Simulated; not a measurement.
# What PBE and r²SCAN cost for Si3Cl2

The system is a crystal of composition Si3Cl2. A run at the r²SCAN level (10 atoms, 4×8×4 k mesh) took 30 s, on 1 thread of an AMD EPYC 9R45 (Zen 5). Every run below took under five minutes.

Cell: 10 atoms, space group P2_1/m, edges of 8.245, 3.740 and 10.067 Å, angles of 90°, 111.6° and 90°, 28.87 Å³ per atom. Single points with forces and stress, run with an electronic-structure code. Settings: a 4×8×4 k mesh; no spin polarisation. Each one ran with 1 thread of an AMD EPYC 9R45 (Zen 5).

| Method | Basis | Gap (eV) | Pressure (GPa) | Largest force (eV/Å) | Wall time | Notes |
| --- | --- | --- | --- | --- | --- | --- |
| PBE | PAW, 420 eV | none | 0.0 | 0.005 | 2.9 min | also bands on a path, DOS, Bader charges, populations and fields on a grid |
| r²SCAN | PAW, 500 eV | none | −1.1 | 0.238 | 30 s |  |

No cost ratio is given, since the runs differ in settings.

The r²SCAN run was launched with `dft run input.yaml --threads 1 --pin off --max-ram 2560MiB --backend cpu --events-out ev --progress --plain --runs-dir out`.

Each time is the wall time of a single run on a shared host, where other jobs can slow it. The program was a development build of December 2026, and later builds may differ in speed. The results hold for the settings shown, and need not be converged.
